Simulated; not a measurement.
# What PBE and HSE06 cost for HgF2

The system is a crystal of composition HgF2. A run at the HSE06 level (6 atoms, 4×4×4 k mesh) needed 50 s, on 4 threads of an Arm Neoverse V1. Every run below took under five minutes.

Cell: 6 atoms, space group P4_2/mnm, edges of 4.917, 4.917 and 4.044 Å, angles of 90°, 16.30 Å³ per atom. Single points with forces, stress and bands on a path, run with an electronic-structure code. Settings: no spin polarisation. Each run used 4 threads of an Arm Neoverse V1.

| Method | Basis | k mesh | Gap (eV) | Pressure (GPa) | Largest force (eV/Å) | Wall time |
| --- | --- | --- | --- | --- | --- | --- |
| PBE | PAW, 420 eV | 6×6×6 | 1.20 | 5.1 | 0.025 | 2.5 s |
| r²SCAN | PAW, 500 eV | 6×6×6 | 1.55 | 1.2 | 0.008 | 5.6 s |
| HSE06 | PAW, 420 eV | 4×4×4 | 2.75 | 2.3 | 0.096 | 50 s |
| PBE0 | PAW, 420 eV | 4×4×4 | 3.49 | 2.2 | 0.080 | 56 s |

No ratio to PBE is drawn for r²SCAN, HSE06 or PBE0, since the runs differ in settings.

Starting cell: 6 atoms, space group P4_2/mnm, edges of 4.988, 4.988 and 4.228 Å, angles of 90°, 17.54 Å³ per atom. Relaxation of cell and atoms, computed with an electronic-structure code. Settings: plane waves to 500 eV with PAW; a 6×6×6 k mesh; no spin polarisation. r²SCAN+rVV10 took 60 s on 4 threads of an Arm Neoverse V1. Result: relaxed volume 16.30 Å³/atom, gap 1.52 eV.

The HSE06 run was launched with `dft run input.yaml --threads 4 --pin off --max-ram 4608MiB --backend cpu --events-out ev --progress --plain --runs-dir out`.

Times are wall-clock times, each measured once on a shared host, where other jobs can slow it. The times of the program are those of a development build of December 2026. Gaps are read on the k mesh, which can miss the band edges. The results hold for the settings shown, and need not be converged.
